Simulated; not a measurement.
How long does HSE06 take for MgSi32C32?

The system is a supercell of composition MgSi32C32 with a charge of +3 per cell. A run at the HSE06 level (65 atoms, 1×1×1 shifted k mesh) finished in 4.9 min, on 7 threads of an Arm Neoverse V2. Every run below took under ten minutes.

Cell: 65 atoms, edges of 8.714 Å, angles of 90°, 10.18 Å³ per atom. Single point with forces, populations and analysis of states, run with an electronic-structure code. Settings: plane waves to 420 eV with PAW; a 1×1×1 shifted k mesh; spin-polarised; symmetry off. HSE06 took 4.9 min on 7 threads of an Arm Neoverse V2. Result: largest force 0.100 eV/Å.

At one k point in this cell, the results of HSE06 may be off.

Starting cell: 65 atoms, edges of 8.714 Å, angles of 90°, 10.18 Å³ per atom. Its atoms' positions may differ from those above. Relaxation of the atoms, run with an electronic-structure code. Further output: populations. Settings: plane waves to 420 eV with PAW; a 1×1×1 shifted k mesh; spin-polarised; symmetry off. PBEsol took 41 s on 7 threads of an Arm Neoverse V2. Result: gap 0.04 eV, net moment 0.96 μB.

The HSE06 run was launched with:
    dft run in.yaml --threads 7 --pin off --max-ram 13300MiB --runs-dir r --events-out ev --progress --plain

Each time is the wall time of a single run on a host shared with other jobs, which makes it rough. The times of the program are those of a development build of December 2026. With spin, its times can include a search for a lower state. Gaps lie between the cell's highest filled and lowest empty level on the k mesh. The 1×1×1 mesh is coarse, and a denser one would cost more. The results hold for the settings shown, and need not be converged.
